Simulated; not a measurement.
# The cost of calculations on ZnInSi2H5

ZnInSi2H5 has 9 atoms, and is taken here as neutral and with spin multiplicity 1. A run at the CCSD(T)/def2-SVP level (118 basis functions) needed 13 s, on 2 threads of an Intel Xeon 6975P-C (Granite Rapids). Every run below took under a minute.

Neighbour distances: Zn–In 3.09 Å, In–Si 2.86 Å, Si–Si 2.35 Å, Si–H 1.50 to 1.51 Å. Single points, run with an electronic-structure code. Settings: core potential. Each one ran with 2 threads of an Intel Xeon 6975P-C (Granite Rapids).
- PBE0 (def2-TZVPD, 238 functions; also forces): 9.3 s; energy −2551.04460 hartree, HOMO–LUMO gap 3.27 eV, dipole 2.42 D
- MP2 (def2-TZVPP, 268 functions; 19 frozen orbitals): 8.1 s; energy −2549.16525 hartree, correlation energy −1.36246 hartree
- CCSD(T) (def2-SVP, 118 functions; 19 frozen orbitals): 13 s; energy −2548.05002 hartree, correlation energy −0.69865 hartree

No ratio to PBE0/def2-TZVPD is drawn for MP2/def2-TZVPP or CCSD(T)/def2-SVP, since the runs differ in settings.

Another geometry was used too. Neighbour distances: Zn–In 2.86 Å, In–Si 2.77 Å, Si–Si 2.33 Å, Si–H 1.46 to 1.53 Å. Single point, run with an electronic-structure code. Settings: def2-SVP (118 functions); no search from other starts; core potential. r²SCAN-D4 took 1.8 s on 2 threads of an Intel Xeon 6975P-C (Granite Rapids). Result: energy −2551.06676 hartree, HOMO–LUMO gap 2.26 eV.

The CCSD(T)/def2-SVP run was launched with `dft run input.yaml --threads 2 --pin off --max-ram 4350MiB --events-out events.jsonl --progress --plain --runs-dir runs`.

Times are wall-clock times, each measured once on a shared host, where other jobs can slow it. The program was a development build of December 2026, and later builds may differ in speed. Unless noted, its times include a search for a lower state from other starts. The results hold for the settings shown, and need not be converged.
